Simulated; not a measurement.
# How long does r²SCAN0 take for C2HCl2FHf?

C2HCl2FHf (SMILES C#[C][Hf]([F])([Cl])[Cl]) has 7 atoms, and is taken here as neutral and with spin multiplicity 3, which need not be its ground state. A run at the r²SCAN0-D3(BJ)-ATM/x2c-TZVPPall level (288 basis functions) took 4.8 min, on 4 threads of an Arm Neoverse N1.

Neighbour distances include: Hf–Cl 2.04 to 2.39 Å, Hf–F 2.08 Å, Hf–C 2.05 Å, C–C 1.29 Å. The geometry need not be a minimum. Single point with forces, run with an electronic-structure code. Settings: def2-SVP (115 functions); unrestricted; core potential. r²SCANh-D3(BJ) took 17 s on 4 threads of an Arm Neoverse N1. Result: energy −1144.48747 hartree, dipole 4.72 D.

Another geometry was used too. Neighbour distances include: Hf–Cl 2.38 to 2.68 Å, Hf–F 1.74 Å, Hf–C 1.91 Å, C–C 1.37 Å. The geometry need not be a minimum. Single point with forces, computed with an electronic-structure code. Settings: x2c-TZVPPall (288 functions); unrestricted. r²SCAN0-D3(BJ)-ATM took 4.8 min on 4 threads of an Arm Neoverse N1. Result: energy −16180.07760 hartree, dipole 5.37 D.

The r²SCAN0-D3(BJ)-ATM/x2c-TZVPPall run was launched with `dft run in.yaml --threads 4 --pin off --events-out ev --progress --plain --max-ram 10444MiB`.

Times are wall-clock times, each measured once on a shared host, where other jobs can slow it. The times of the program are those of a development build of December 2026. Unless noted, its times include a search for a lower state from other starts. The results hold for the settings shown, and need not be converged.
